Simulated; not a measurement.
# The cost of calculations on Nb4

Nb4 has 4 atoms, and is taken here with a charge of −1 and with spin multiplicity 2. A run at the RPA@PBE/def2-TZVPD level (160 basis functions) took 17 s, on 4 threads of an Intel Xeon Platinum 8259CL (Cascade Lake), building on an earlier run.

Neighbour distances: Nb–Nb 2.46 to 2.55 Å. Single points, computed with an electronic-structure code. Settings: def2-TZVPD (160 functions); unrestricted; no search from other starts; core potential; started from an earlier run. Each run used 4 threads of an Intel Xeon Platinum 8259CL (Cascade Lake).

| Method | Energy (hartree) | Correlation energy (hartree) | Wall time | Notes |
| --- | --- | --- | --- | --- |
| PBE-D4 | −227.94834 | – | 20 s |  |
| r²SCAN-D4 | −227.90948 | – | 53 s |  |
| HSE06-D4 | −227.72764 | – | 26 s |  |
| PBE0-D4 | −227.72424 | – | 30 s |  |
| ωB97M-V | −227.30676 | – | 2.9 min |  |
| PBE-QIDH | −227.38206 | – | 65 s | no frozen orbitals; also forces |
| MP2 | −226.66398 | −1.43371 | 15 s | no frozen orbitals |
| RPA@PBE | −227.33743 | −2.37476 | 17 s | no frozen orbitals |

No ratio to PBE-D4 is drawn for the higher levels, because of different settings or a start from an earlier run. The highest filled level lies above zero in at least one run, where the extra charge is then held only by the finite basis. ⟨S²⟩ of the unrestricted determinant reaches 7.05, against 0.75 for a pure spin state.

The RPA@PBE run was launched with `dft run in.yaml --threads 4 --pin off --events-out ev --progress --plain --max-ram 3916MiB`.

Times are wall-clock times, each measured once on a shared host, where other jobs can slow it. The times of the program are those of a development build of December 2026. Results belong to these settings; their convergence is not shown here.
